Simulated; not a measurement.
# C8H4: results and run times by method

C8H4 has 12 atoms, and is taken here with a charge of +1 and with spin multiplicity 2. A run at the B2PLYP/def2-TZVPP level needed 35 s, on 4 threads of an Arm Neoverse V2.

Neighbour distances: C–C 1.22 to 1.38 Å, C–H 1.07 to 1.09 Å. Single points, computed with an electronic-structure code. Settings: def2-TZVPP; unrestricted. Each one ran with 4 threads of an Arm Neoverse V2.

| Method | Energy (hartree) | Wall time | Notes |
| --- | --- | --- | --- |
| LDA | −304.02024 | 6.1 s |  |
| PBE-D4 | −306.48267 | 12 s |  |
| r²SCAN-D4 | −306.68491 | 23 s |  |
| B3LYP-D4 | −306.88665 | 19 s |  |
| PBE0-D4 | −306.48098 | 16 s |  |
| ωB97M-V | −306.72863 | 73 s |  |
| B2PLYP | −306.59124 | 35 s | 8 frozen orbitals |

No ratio to PBE-D4 is drawn for the higher levels, because of searches for a lower state.

The B2PLYP run was launched with `dft run input.yaml --threads 4 --pin off --max-ram 10240MiB --backend cpu --events-out ev --progress --plain --runs-dir out`.

Each time is the wall time of a single run on a host shared with other jobs, which makes it rough. The times of the program are those of a development build of December 2026. Unless noted, its times include a search for a lower state from other starts. Results belong to these settings; their convergence is not shown here.
